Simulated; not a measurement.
# CH6BClSi2: results and run times by method

CH6BClSi2 (SMILES ClB[SiH]1C[SiH2]1) has 11 atoms, and is taken here as neutral and with spin multiplicity 1. A run at the CCSD(T)/def2-TZVPP level (272 basis functions) took 3.2 min, on 4 threads of an Arm Neoverse V1. Every run below took under five minutes.

Neighbour distances include: Si–Si 2.28 Å, B–Cl 1.75 Å, Si–C 1.87 to 1.91 Å, B–Si 1.96 Å. Single points, run with an electronic-structure code. Each run used 4 threads of an Arm Neoverse V1.

| Method | Basis | Energy (hartree) | Correlation energy (hartree) | HOMO–LUMO gap (eV) | Dipole (D) | Wall time | Notes |
| --- | --- | --- | --- | --- | --- | --- | --- |
| PBE-D4 | def2-TZVPP (272 functions) | −1105.21786 | – | 2.81 | 1.22 | 3.8 s | also forces |
| r²SCAN-D4 | def2-TZVPP (272 functions) | −1105.67360 | – | 3.18 | 1.22 | 7.0 s | also forces |
| B3LYP-D4 | def2-TZVPP (272 functions) | −1105.87426 | – | 4.18 | 1.10 | 7.5 s | also forces |
| PBE0-D4 | def2-TZVPP (272 functions) | −1105.32348 | – | 4.52 | – | 4.8 s |  |
| ωB97X-V | def2-TZVPP (272 functions) | −1105.61634 | – | 8.62 | – | 12 s |  |
| B2PLYP | def2-TZVPP (272 functions) | −1105.35160 | – | – | – | 8.0 s | 17 frozen orbitals |
| MP2 | def2-QZVPP (504 functions) | −1104.23507 | −0.75741 | – | – | 38 s | 17 frozen orbitals |
| CCSD(T) | def2-TZVPP (272 functions) | −1104.24822 | −0.80340 | – | – | 3.2 min | 17 frozen orbitals |

At the same numerical settings on the same kind of machine, r²SCAN-D4/def2-TZVPP took about 1.9 times as long as PBE-D4/def2-TZVPP, and B3LYP-D4/def2-TZVPP about 2.0 times. No ratio to PBE-D4/def2-TZVPP is drawn for the other higher levels, since the runs differ in settings.

The CCSD(T)/def2-TZVPP run was launched with `dft run in.yaml --threads 4 --pin off --events-out ev --progress --plain --max-ram 10444MiB`.

Each time is the wall time of a single run on a host shared with other jobs, which makes it rough. The times of the program are those of a development build of December 2026. Unless noted, its times include a search for a lower state from other starts. The results hold for the settings shown, and need not be converged.
